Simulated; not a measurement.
# What HF and r²SCAN cost for C2H8BO

C2H8BO (SMILES B[O+](C)C) has 12 atoms, and is taken here with a charge of +1 and with spin multiplicity 1. A run at the r²SCAN-D4/def2-SVP level (96 basis functions) finished in 1.4 s, on 2 threads of an Arm Neoverse V2. Every run below took under ten seconds.

Neighbour distances: C–O 1.44 Å, B–O 1.35 Å, C–H 1.09 Å, B–H 1.17 Å. Single points, computed with an electronic-structure code. Each one ran with 2 threads of an Arm Neoverse V2.
- r²SCAN-D4 (def2-SVP, 96 functions; no search from other starts): 1.4 s; energy −180.54995 hartree
- HF (STO-3G, 28 functions): 0.10 s; energy −177.52500 hartree

No cost ratio is given, since the runs differ in settings.

The r²SCAN-D4/def2-SVP run was launched with `dft run input.yaml --threads 2 --pin off --max-ram 4350MiB --events-out events.jsonl --progress --plain --runs-dir runs`.

Times are wall-clock times, each measured once on a shared host, where other jobs can slow it. The program was a development build of December 2026, and later builds may differ in speed. Unless noted, its times include a search for a lower state from other starts. Results belong to these settings; their convergence is not shown here.
